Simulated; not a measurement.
# AlSiH3ClF at 6 levels of theory: results, times and hardware

AlSiH3ClF has 7 atoms, and is taken here as neutral and with spin multiplicity 1. A run at the CCSD(T)/def2-TZVPP level (199 basis functions) finished in 62 s, on 2 threads of an Arm Neoverse V1. Every run below took under five minutes.

Neighbour distances: Al–Si 2.60 Å, Si–F 1.63 Å, Cl–H 1.28 Å, Si–H 1.50 Å. No bond of normal length joins AlSiH2F and HCl, which come within 2.91 Å. Single points, computed with an electronic-structure code. Settings: def2-TZVPP (199 functions). Each run used 2 threads of an Arm Neoverse V1.
- PBE-D4: 2.2 s; energy −1093.29439 hartree
- r²SCAN-D4: 5.0 s; energy −1093.72829 hartree
- B3LYP-D4: 3.0 s; energy −1093.93484 hartree
- PBE0-D4: 3.5 s; energy −1093.37986 hartree, HOMO–LUMO gap 3.39 eV
- ωB97M-V: 12 s; energy −1093.77135 hartree
- CCSD(T) (16 frozen orbitals): 62 s; energy −1092.33951 hartree, correlation energy −0.70847 hartree

On like hardware and at like settings, r²SCAN-D4 took about 2.3 times as long as PBE-D4, ωB97M-V about 5.6 times and CCSD(T) about 28 times.

The CCSD(T) run was launched with `dft run in.yaml --threads 2 --pin off --events-out ev --progress --plain --max-ram 4352MiB`.

Each time is the wall time of a single run on a shared host, where other jobs can slow it. The program was a development build of December 2026, and later builds may differ in speed. Unless noted, its times include a search for a lower state from other starts. Results belong to these settings; their convergence is not shown here.
